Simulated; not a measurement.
# How long does CCSD(T) take for B8Cl2?

B8Cl2 has 10 atoms, and is taken here as neutral and with spin multiplicity 1. A run at the CCSD(T)/def2-SVP level (148 basis functions) needed 32 s, on 4 threads of an Arm Neoverse V1, building on an earlier run. Every run below took under a minute.

Neighbour distances: B–Cl 1.72 Å, B–B 1.54 to 1.75 Å. Single points, computed with an electronic-structure code. Settings: no search from other starts. Each one ran with 4 threads of an Arm Neoverse V1.

| Method | Basis | Energy (hartree) | Correlation energy (hartree) | HOMO–LUMO gap (eV) | Wall time | Notes |
| --- | --- | --- | --- | --- | --- | --- |
| PBE-D4 | def2-TZVP (322 functions) | −1118.56150 | – | 1.86 | 8.0 s | started from an earlier run; also forces |
| r²SCAN-D4 | def2-TZVP (322 functions) | −1119.04811 | – | 2.01 | 11 s | started from an earlier run |
| HF | STO-3G (58 functions) | −1103.91656 | – | 8.50 | 0.30 s |  |
| LC-ωPBE | def2-TZVP (322 functions) | −1118.72674 | – | 7.19 | 11 s | started from an earlier run |
| PBE0-D4 | def2-TZVP (322 functions) | −1118.65524 | – | 3.23 | 15 s | started from an earlier run |
| ωB97M-V | def2-TZVP (322 functions) | −1119.08898 | – | 6.74 | 31 s | started from an earlier run |
| MP2 | def2-TZVP (322 functions) | −1117.55708 | −1.14220 | – | 15 s | 18 frozen orbitals; started from an earlier run |
| CCSD(T) | def2-SVP (148 functions) | −1116.92260 | −1.02833 | – | 32 s | 18 frozen orbitals; started from an earlier run |

No ratio to PBE-D4/def2-TZVP is drawn for the higher levels, since the runs differ in settings.

The CCSD(T)/def2-SVP run was launched with `dft run in.yaml --threads 4 --pin off --events-out ev --progress --plain --max-ram 4787MiB`.

Times are wall-clock times, each measured once on a shared host, where other jobs can slow it. The times of the program are those of a development build of December 2026. Results belong to these settings; their convergence is not shown here.
